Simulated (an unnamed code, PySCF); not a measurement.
# The cost of calculations on C5H10P2

C5H10P2 (SMILES CC1=CCP(P)C1) has 17 atoms, and is taken here as neutral and with spin multiplicity 1. A run at the CCSD(T)/def2-SVP level (156 basis functions) needed 32 s in the unnamed code, on 4 threads of an Arm Neoverse V1.

Neighbour distances include: P–P 2.25 Å, C–P 1.89 to 1.90 Å, C–C 1.34 to 1.51 Å, P–H 1.43 Å. Single points, computed with the unnamed code. Hardware for each run: 4 threads of an Arm Neoverse V1.
- MP2 (def2-TZVPP, 379 functions; 15 frozen orbitals): 12 s; energy −877.85842 hartree, correlation energy −1.14215 hartree
- CCSD(T) (def2-SVP, 156 functions; 15 frozen orbitals): 32 s; energy −877.31395 hartree, correlation energy −1.04637 hartree

No cost ratio is given, since the runs differ in settings.

Another geometry was used too. Neighbour distances include: P–P 2.18 Å, C–P 1.87 Å, C–C 1.32 to 1.50 Å, P–H 1.39 Å. NMR calculation with field gradients, computed with PySCF 2.14.0 (with in-house routines). Settings: pcSseg-1 (183 functions); density fitting; continuum solvent, acetone; B97-2. Result: mean C shielding 111.1 ppm, mean H shielding 29.15 ppm, HOMO–LUMO gap 6.45 eV.

Neighbour distances include: P–P 2.18 Å, C–P 1.87 Å, C–C 1.32 to 1.50 Å, P–H 1.39 Å. Single point, run with the unnamed code. Settings: def2-SVP (156 functions); no search from other starts. r²SCAN-D4 took 2.5 s on 4 threads of an Arm Neoverse V1. Result: energy −878.71631 hartree.

The CCSD(T)/def2-SVP run was launched with `dft run input.yaml --threads 4 --pin off --max-ram 7830MiB --events-out events.jsonl --progress --plain --runs-dir runs`.

Times are wall-clock times, each measured once on a host shared with other jobs, which makes it rough. The unnamed code was a development build of December 2026, and later builds may differ in speed. Unless noted, its times include a search for a lower state from other starts. The results hold for the settings shown, and need not be converged.
